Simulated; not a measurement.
# Timings for AlSn2H7: HF and r²SCAN

AlSn2H7 has 10 atoms, and is taken here as neutral and with spin multiplicity 1. A run at the r²SCAN-D4/def2-SVP level (105 basis functions) took 2.5 s, on 2 threads of an Arm Neoverse V1. Every run below took under ten seconds.

Neighbour distances: Al–Sn 2.85 to 2.92 Å, Sn–H 1.85 to 1.95 Å, Al–H 1.67 to 1.86 Å. No bond of normal length joins AlSn2H6 and H, which come within 2.16 Å. Single points, run with an electronic-structure code. Each run used 2 threads of an Arm Neoverse V1.

| Method | Basis | Energy (hartree) | Wall time | Notes |
| --- | --- | --- | --- | --- |
| r²SCAN-D4 | def2-SVP (105 functions) | −675.14673 | 2.5 s | no search from other starts; core potential |
| HF | STO-3G (70 functions) | −12169.27631 | 1.3 s |  |

No ratio is drawn from the two times, since the runs differ in settings.

The r²SCAN-D4/def2-SVP run was launched with `dft run input.yaml --threads 2 --pin off --max-ram 4350MiB --events-out events.jsonl --progress --plain --runs-dir runs`.

Each time is the wall time of a single run on a host shared with other jobs, which makes it rough. The program was a development build of December 2026, and later builds may differ in speed. Unless noted, its times include a search for a lower state from other starts. Results belong to these settings; their convergence is not shown here.
